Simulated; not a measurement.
# CaTiOs2Br2 at 2 levels of theory: results, times and hardware

The system is a crystal of composition CaTiOs2Br2. A run at the r²SCAN level (6 atoms, 12×12×4 k mesh) finished in 2.2 min, on 1 thread of an Intel Xeon at 2.5 GHz (Skylake/Cascade Lake). Every run below took under ten minutes.

Cell: 6 atoms, space group P-3m1, edges of 4.355, 4.355 and 12.139 Å, angles of 90°, 90° and 120°, 33.23 Å³ per atom. Single points with forces and stress, run with an electronic-structure code. Settings: a 12×12×4 k mesh; no spin polarisation. Each run used 1 thread of an Intel Xeon at 2.5 GHz (Skylake/Cascade Lake).

| Method | Basis | Gap (eV) | Pressure (GPa) | Largest force (eV/Å) | Wall time | Notes |
| --- | --- | --- | --- | --- | --- | --- |
| PBE | PAW, 420 eV | none | 0.0 | 0.002 | 5.9 min | also bands on a path, DOS, Bader charges, populations and fields on a grid |
| r²SCAN | PAW, 500 eV | none | −1.3 | 0.157 | 2.2 min |  |

No ratio is drawn from the two times, since the runs differ in settings.

The r²SCAN run was launched with `dft run input.yaml --threads 1 --pin off --max-ram 2560MiB --backend cpu --events-out ev --progress --plain --runs-dir out`.

Times are wall-clock times, each measured once on a shared host, where other jobs can slow it. The program was a development build of December 2026, and later builds may differ in speed. Results belong to these settings; their convergence is not shown here.
